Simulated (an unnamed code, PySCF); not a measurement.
# What PBE and MP2 cost for C4H9N

C4H9N (SMILES CC=NCC) has 14 atoms, and is taken here as neutral and with spin multiplicity 1. A run at the MP2/cc-pVDZ level (115 basis functions) finished in 79 s in PySCF, on 1 thread of an Intel Xeon at 2.5 GHz (Skylake/Cascade Lake).

Neighbour distances: C–N 1.26 to 1.44 Å, C–C 1.50 to 1.52 Å, C–H 1.09 to 1.10 Å. Single points, computed with PySCF 2.14.0. Each run used 1 thread of an Intel Xeon at 2.5 GHz (Skylake/Cascade Lake).

| Method | Basis | Energy (hartree) | Correlation energy (hartree) | HOMO–LUMO gap (eV) | Dipole (D) | Wall time | Notes |
| --- | --- | --- | --- | --- | --- | --- | --- |
| HF | def2-SVP (115 functions) | −210.98243 | – | 14.88 | 2.17 | 36 s | also forces |
| B3LYP | 6-31G* (93 functions) | −212.57516 | – | 6.50 | 1.89 | 88 s | Cartesian functions; also forces |
| PBE0 | cc-pVDZ (115 functions) | −212.32038 | – | 6.95 | 1.85 | 2.1 min | also forces |
| MP2 | cc-pVDZ (115 functions) | −211.88060 | −0.72849 | – | – | 79 s | 5 frozen orbitals; also forces |
| CCSD(T) | STO-3G (34 functions) | −208.91878 | −0.34964 | – | – | 2.6 s | 5 frozen orbitals |

At the same numerical settings on the same kind of machine, MP2/cc-pVDZ took about 0.63 times as long as PBE0/cc-pVDZ. A ratio under one can come from fewer iterations or a quieter host. No ratio to PBE0/cc-pVDZ is drawn for CCSD(T)/STO-3G, since the runs differ in settings.

Another geometry was used too. Neighbour distances: C–N 1.25 to 1.43 Å, C–C 1.49 to 1.53 Å, C–H 1.09 to 1.10 Å. NMR calculations with field gradients, computed with PySCF 2.14.0 (with in-house routines). Settings: density fitting. Each run used 1 thread of an Arm Neoverse V1.

| Method | Basis | Mean C shielding (ppm) | Mean H shielding (ppm) | HOMO–LUMO gap (eV) | Wall time | Notes |
| --- | --- | --- | --- | --- | --- | --- |
| PBE | Sadlej pVTZ (201 functions) | 126.5 | 29.08 | 4.69 | 42 s | continuum solvent, chloroform; also a triplet excitation |
| PBE0 | pcSseg-1 (130 functions) | 120.1 | 28.95 | 7.29 | 9.4 s |  |

No ratio is drawn from the two times, since the runs differ in settings.

Another geometry was used too. Neighbour distances: C–N 1.25 to 1.44 Å, C–C 1.50 to 1.53 Å, C–H 1.09 to 1.10 Å. Single point, run with the unnamed code. Settings: def2-SVP (115 functions); no search from other starts. r²SCAN-D4 result: energy −212.27851 hartree.

The MP2/cc-pVDZ run was launched with `OMP_NUM_THREADS=1 python input.py`.

Times are wall-clock times, each measured once on a host shared with other jobs, which makes it rough. The unnamed code was a development build of December 2026. The results hold for the settings shown, and need not be converged.
